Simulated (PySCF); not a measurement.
The cost of calculations on C3H3O4

C3H3O4 (SMILES O=COCC(=O)[O-]) has 10 atoms, and is taken here with a charge of −1 and with spin multiplicity 1. A TDDFT calculation at the PBE0/def2-SVPD level (176 basis functions) needed 14 s in PySCF, on 1 thread of an AMD EPYC 7B13 (Zen 3). Every run below took under a minute.

Neighbour distances: C–O 1.21 to 1.42 Å, C–C 1.63 Å, C–H 1.09 to 1.11 Å. TDDFT calculations with polarisability, run with PySCF 2.14.0 (with in-house routines). Settings: density fitting. Hardware for each run: 1 thread of an AMD EPYC 7B13 (Zen 3).

Method  Basis                        Lowest singlet excitation (eV)  HOMO–LUMO gap (eV)  Wall time  Notes
OPBE    Sadlej pVTZ (195 functions)  2.77                            2.77                37 s       6 singlets
PBE0    def2-SVPD (176 functions)    4.92                            5.88                14 s       6 singlets and 2 triplets

No ratio is drawn from the two times, since the runs differ in settings.

Times are wall-clock times, each measured once on a shared host, where other jobs can slow it. The results hold for the settings shown, and need not be converged.
